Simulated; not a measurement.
# How long does PBE-QIDH take for C2H4FNO?

C2H4FNO has 9 atoms, and is taken here with a charge of +1 and with spin multiplicity 2. A run at the PBE-QIDH/def2-SVPD level (138 basis functions) needed 29 s, on 2 threads of an Arm Neoverse V1. Every run below took under a minute.

Neighbour distances include: C–F 1.36 Å, C–O 1.35 Å, C–N 1.39 Å, C–C 1.33 Å. Single point with forces, run with an electronic-structure code. Settings: aug-cc-pVTZ (322 functions); unrestricted. ωB97 took 43 s on 2 threads of an Arm Neoverse V1. Result: energy −308.15478 hartree.

Another geometry was used too. Neighbour distances include: C–O 1.44 Å, C–N 1.56 Å, C–C 1.20 Å, O–H 0.96 Å. No bond of normal length joins C2H4NO and F, which come within 1.67 Å. The geometry need not be a minimum. Single point with forces, run with an electronic-structure code. Settings: def2-SVPD (138 functions); unrestricted. PBE-QIDH (5 frozen orbitals) took 29 s on 2 threads of an Arm Neoverse V1. Result: energy −307.15906 hartree.

The PBE-QIDH/def2-SVPD run was launched with `dft run in.yaml --threads 2 --pin off --events-out ev --progress --plain --max-ram 4352MiB`.

Each time is the wall time of a single run on a shared host, where other jobs can slow it. The program was a development build of December 2026, and later builds may differ in speed. Unless noted, its times include a search for a lower state from other starts. Results belong to these settings; their convergence is not shown here.
